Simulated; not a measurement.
The cost of calculations on InSiHOF

InSiHOF (SMILES O=[SiH][In][F]) has 5 atoms, and is taken here as neutral and with spin multiplicity 2. A run at the r²SCAN-D4/def2-SVP level (77 basis functions) took 2.5 s, on 1 thread of an Intel Xeon 6975P-C (Granite Rapids).

Neighbour distances: In–Si 3.04 Å, In–F 2.18 Å, Si–O 1.52 Å, Si–H 1.46 Å. Single points, run with an electronic-structure code. Settings: unrestricted. Hardware for each run: 1 thread of an Intel Xeon 6975P-C (Granite Rapids).

Method     Basis                    Energy (hartree)  Wall time  Notes
r²SCAN-D4  def2-SVP (77 functions)  −655.05296        2.5 s      no search from other starts; core potential
HF         STO-3G (47 functions)    −6140.79221       3.3 s

No ratio is drawn from the two times, since the runs differ in settings.

The r²SCAN-D4/def2-SVP run was launched with:
    dft run input.yaml --threads 1 --pin off --max-ram 2610MiB --events-out events.jsonl --progress --plain --runs-dir runs

Times are wall-clock times, each measured once on a shared host, where other jobs can slow it. The program was a development build of December 2026, and later builds may differ in speed. Unless noted, its times include a search for a lower state from other starts. The results hold for the settings shown, and need not be converged.
